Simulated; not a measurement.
The cost of calculations on CH4NS

CH4NS (SMILES [NH2+]=CS) has 7 atoms, and is taken here with a charge of +1 and with spin multiplicity 3, which need not be its ground state. A run at the PBE0/def2-TZVPD level (156 basis functions) finished in 15 s, on 1 thread of an Intel Xeon at 2.5 GHz (Skylake/Cascade Lake). Every run below took under a minute.

Neighbour distances include: C–S 1.70 Å, C–N 1.30 Å, S–H 1.36 Å, N–H 1.02 Å. Single point, run with an electronic-structure code. Settings: def2-TZVPD (156 functions); unrestricted. PBE0 took 15 s on 1 thread of an Intel Xeon at 2.5 GHz (Skylake/Cascade Lake). Result: energy −492.84629 hartree.

Another geometry was used too. Neighbour distances include: C–S 1.69 Å, C–N 1.30 Å, S–H 1.34 Å, N–H 1.01 to 1.02 Å. Single point, run with an electronic-structure code. Settings: def2-SVP (66 functions); unrestricted; no search from other starts. r²SCAN-D4 took 4.2 s on 1 thread of an Intel Xeon at 2.5 GHz (Skylake/Cascade Lake). Result: energy −492.76564 hartree.

The PBE0/def2-TZVPD run was launched with:
    dft run input.yaml --threads 1 --pin off --max-ram 2610MiB --events-out events.jsonl --progress --plain --runs-dir runs

Times are wall-clock times, each measured once on a host shared with other jobs, which makes it rough. The times of the program are those of a development build of December 2026. Unless noted, its times include a search for a lower state from other starts. The results hold for the settings shown, and need not be converged.
